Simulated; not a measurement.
# The cost of calculations on C2H6ClSi

C2H6ClSi (SMILES C[C]([SiH3])Cl) has 10 atoms, and is taken here as neutral and with spin multiplicity 2. A run at the r²SCAN-D4/def2-SVP level (94 basis functions) took 5.7 s, on 2 threads of an Intel Xeon at 2.5 GHz (Skylake/Cascade Lake).

Neighbour distances include: C–Cl 1.71 Å, Si–C 1.86 Å, C–C 1.48 Å, Si–H 1.46 to 1.47 Å. Single points, run with an electronic-structure code. Settings: unrestricted. Each one ran with 2 threads of an Intel Xeon at 2.5 GHz (Skylake/Cascade Lake).
- r²SCAN-D4 (def2-SVP, 94 functions; no search from other starts): 5.7 s; energy −829.06110 hartree
- HF (STO-3G, 34 functions): 0.55 s; energy −818.45512 hartree

No ratio is drawn from the two times, since the runs differ in settings.

The r²SCAN-D4/def2-SVP run was launched with `dft run input.yaml --threads 2 --pin off --max-ram 4350MiB --events-out events.jsonl --progress --plain --runs-dir runs`.

Each time is the wall time of a single run on a host shared with other jobs, which makes it rough. The times of the program are those of a development build of December 2026. Unless noted, its times include a search for a lower state from other starts. The results hold for the settings shown, and need not be converged.
